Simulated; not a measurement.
# Timings for AlSiH2O: PBE, CCSD(T) and more

AlSiH2O has 5 atoms, and is taken here as neutral and with spin multiplicity 2. A run at the CCSD(T)/def2-TZVPP level (143 basis functions) needed 56 s, on 2 threads of an Arm Neoverse V2.

Neighbour distances: Al–Si 2.51 Å, Si–O 2.18 Å, O–H 0.96 to 0.97 Å. Single points, computed with an electronic-structure code. Settings: def2-TZVPP (143 functions); unrestricted. Each one ran with 2 threads of an Arm Neoverse V2.
- PBE-D4: 17 s; energy −607.92974 hartree
- r²SCAN-D4: 42 s; energy −608.18977 hartree
- B3LYP-D4: 18 s; energy −608.33378 hartree
- PBE0-D4: 17 s; energy −607.97192 hartree
- ωB97M-V: 35 s; energy −608.22046 hartree
- CCSD(T) (11 frozen orbitals): 56 s; energy −607.26719 hartree, correlation energy −0.43679 hartree

No ratio to PBE-D4 is drawn for the higher levels, because of different settings or searches for a lower state. ⟨S²⟩ of the unrestricted determinant reaches 1.58, against 0.75 for a pure spin state. The T1 diagnostic reaches 0.080, so coupled cluster is less dependable here than usual.

The CCSD(T) run was launched with `dft run in.yaml --threads 2 --pin off --events-out ev --progress --plain --max-ram 4352MiB`.

Times are wall-clock times, each measured once on a shared host, where other jobs can slow it. The program was a development build of December 2026, and later builds may differ in speed. Unless noted, its times include a search for a lower state from other starts. The results hold for the settings shown, and need not be converged.
